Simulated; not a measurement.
# How long does B2PLYP take for C2H3BFN?

C2H3BFN has 8 atoms, and is taken here with a charge of −1 and with spin multiplicity 2. A run at the B2PLYP/def2-TZVP level (173 basis functions) took 18 s, on 2 threads of an Intel Xeon Platinum 8488C (Sapphire Rapids). Every run below took under five minutes.

Neighbour distances include: C–F 1.36 Å, C–N 1.41 Å, C–C 1.31 Å, B–N 1.36 Å. Single point, run with an electronic-structure code. Settings: def2-TZVP (173 functions); unrestricted. B2PLYP (5 frozen orbitals) took 18 s on 2 threads of an Intel Xeon Platinum 8488C (Sapphire Rapids). Result: energy −257.25313 hartree.

Another geometry was used too. Neighbour distances include: C–F 1.25 Å, C–N 1.30 Å, C–C 1.21 Å, B–N 1.26 Å. The geometry need not be a minimum. Single point with forces, run with an electronic-structure code. Settings: def2-TZVP (173 functions); restricted open-shell. ωB97M-V took 2.8 min on 2 threads of an Intel Xeon Platinum 8488C (Sapphire Rapids). Result: energy −257.25967 hartree.

The B2PLYP run was launched with `dft run in.yaml --threads 2 --pin off --events-out ev --progress --plain --max-ram 4352MiB`.

Times are wall-clock times, each measured once on a host shared with other jobs, which makes it rough. The times of the program are those of a development build of December 2026. Unless noted, its times include a search for a lower state from other starts. Results belong to these settings; their convergence is not shown here.
